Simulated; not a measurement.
# Cu4O3: results and run times by method

The system is a crystal of composition Cu4O3. A run at the r²SCAN level (14 atoms, 3×3×3 k mesh) needed 17 s, on 4 threads of an Intel Xeon Platinum 8559C (Emerald Rapids).

Cell: 14 atoms, space group I4_1/amd, edges of 6.457 Å, angles of 126.3°, 126.3° and 79.5°, 12.09 Å³ per atom. Single points with forces and stress, run with an electronic-structure code. Settings: spin-polarised.
- PBE (plane waves to 420 eV with PAW; 4×4×4 mesh; also populations): 50 s on 1 thread of an AMD EPYC 9R45 (Zen 5); no gap, pressure 1.9 GPa, largest force 0.637 eV/Å
- r²SCAN (plane waves to 500 eV with PAW; 3×3×3 mesh): 17 s on 4 threads of an Intel Xeon Platinum 8559C (Emerald Rapids); gap 0.32 eV, pressure −3.3 GPa, largest force 0.632 eV/Å

No cost ratio is given, since the runs differ in hardware and settings. The forces show that the atoms are well away from equilibrium.

The r²SCAN run was launched with `dft run input.yaml --threads 4 --pin off --max-ram 9216MiB --backend cpu --events-out ev --progress --plain --runs-dir out`.

Each time is the wall time of a single run on a host shared with other jobs, which makes it rough. The program was a development build of December 2026, and later builds may differ in speed. With spin, its times can include a search for a lower state. Gaps are read on the k mesh, which can miss the band edges. The results hold for the settings shown, and need not be converged.
